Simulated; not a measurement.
# What PBE and CCSDT(Q) cost for GaBO

GaBO has 3 atoms, and is taken here with a charge of +1 and with spin multiplicity 2. A run at the CCSDT(Q)/cc-pVDZ level (55 basis functions) took 6.5 s, on one NVIDIA H100 GPU and 2 threads of an AMD EPYC 7R13 (Zen 3).

Neighbour distances: Ga–O 1.88 Å, B–O 1.27 Å. Single points, run with an electronic-structure code. Settings: cc-pVDZ (55 functions); unrestricted.

| Method | Energy (hartree) | Correlation energy (hartree) | Wall time | Hardware | Notes |
| --- | --- | --- | --- | --- | --- |
| PBE | −2024.20416 | – | 1.6 s | 1 thread, AMD EPYC 7R13 (Zen 3) |  |
| r²SCAN | −2024.54307 | – | 2.4 s | 1 thread, AMD EPYC 7R13 (Zen 3) |  |
| HF | −2022.53493 | – | 1.3 s | 1 thread, AMD EPYC 7R13 (Zen 3) |  |
| B3LYP | −2024.66696 | – | 1.5 s | 1 thread, AMD EPYC 7R13 (Zen 3) |  |
| PBE0 | −2024.24045 | – | 1.5 s | 1 thread, AMD EPYC 7R13 (Zen 3) |  |
| ωB97M-V | −2024.48584 | – | 6.0 s | 1 thread, AMD EPYC 7R13 (Zen 3) |  |
| PBE-QIDH | −2023.80409 | – | 3.2 s | 1 thread, AMD EPYC 7R13 (Zen 3) | 16 frozen orbitals |
| RPA@PBE | −2022.92820 | −0.43460 | 2.4 s | 1 thread, AMD EPYC 7R13 (Zen 3) | 16 frozen orbitals |
| CCSD(T) | −2022.82141 | −0.28648 | 4.6 s | 1 thread, AMD EPYC 7R13 (Zen 3) | 16 frozen orbitals |
| CCSDT(Q) | −2022.82327 | −0.28833 | 6.5 s | 1 × NVIDIA H100 + 2 threads, AMD EPYC 7R13 (Zen 3) | 16 frozen orbitals |

No ratio to PBE is drawn for the higher levels, because of different hardware or searches for a lower state. CCSDT(Q) lies 1.86 millihartree below CCSD(T).

The CCSDT(Q) run was launched with `dft run in.yaml --threads 2 --pin off --events-out ev --progress --plain --max-ram 24576MiB --backend cuda --devices 0, --max-vram 18GiB`.

Each time is the wall time of a single run on a shared host, where other jobs can slow it. Other jobs may have used the GPU too. The program was a development build of December 2026, and later builds may differ in speed. Unless noted, its times include a search for a lower state from other starts. Results belong to these settings; their convergence is not shown here.
